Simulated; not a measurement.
# How long does r²SCAN take for C5H6ClNO2?

C5H6ClNO2 (SMILES CCOc1oncc1Cl) has 15 atoms, and is taken here as neutral and with spin multiplicity 1. A run at the r²SCAN-D4/def2-SVP level (160 basis functions) took 2.6 s, on 4 threads of an Arm Neoverse V1. Every run below took under ten seconds.

Neighbour distances include: C–Cl 1.71 Å, N–O 1.36 Å, C–O 1.32 to 1.43 Å, C–N 1.30 Å. Single points, computed with an electronic-structure code. Each run used 4 threads of an Arm Neoverse V1.
- r²SCAN-D4 (def2-SVP, 160 functions; no search from other starts): 2.6 s; energy −858.78697 hartree
- HF (STO-3G, 55 functions): 0.26 s; energy −846.48800 hartree

No cost ratio is given, since the runs differ in settings.

The r²SCAN-D4/def2-SVP run was launched with `dft run input.yaml --threads 4 --pin off --max-ram 7830MiB --events-out events.jsonl --progress --plain --runs-dir runs`.

Each time is the wall time of a single run on a host shared with other jobs, which makes it rough. The times of the program are those of a development build of December 2026. Unless noted, its times include a search for a lower state from other starts. Results belong to these settings; their convergence is not shown here.
